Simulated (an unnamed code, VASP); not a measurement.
# Ge15Si: PBEsol and r²SCAN

The system is a crystal of composition Ge15Si. A relaxation of cell and atoms at the r²SCAN level (16 atoms, 5×5×6 k mesh) needed 71 s in the unnamed code, on 8 threads of an Intel Xeon Platinum 8488C (Sapphire Rapids).

Starting cell: 16 atoms, space group P3m1, edges of 7.970, 7.970 and 6.572 Å, angles of 90°, 90° and 120°, 22.59 Å³ per atom. Relaxation of cell and atoms, computed with the unnamed code. Settings: plane waves to 500 eV with PAW; a 5×5×6 k mesh; no spin polarisation. r²SCAN took 71 s on 8 threads of an Intel Xeon Platinum 8488C (Sapphire Rapids). Result: relaxed volume 22.61 Å³/atom, gap 0.17 eV.

The cell is the same as at the start above. Single point with forces and stress, computed with VASP 6.6.1. Settings: plane waves to 500 eV with PAW (Ge_d, Si); a 5×5×6 k mesh; no spin polarisation. PBEsol result: no gap, pressure −0.1 GPa.

The r²SCAN run was launched with `dft run input.yaml --threads 8 --pin off --max-ram 12288MiB --backend cpu --events-out ev --progress --plain --runs-dir out`.

Each time is the wall time of a single run on a host shared with other jobs, which makes it rough. The unnamed code was a development build of December 2026, and later builds may differ in speed. Gaps are read on the k mesh, which can miss the band edges. Results belong to these settings; their convergence is not shown here.
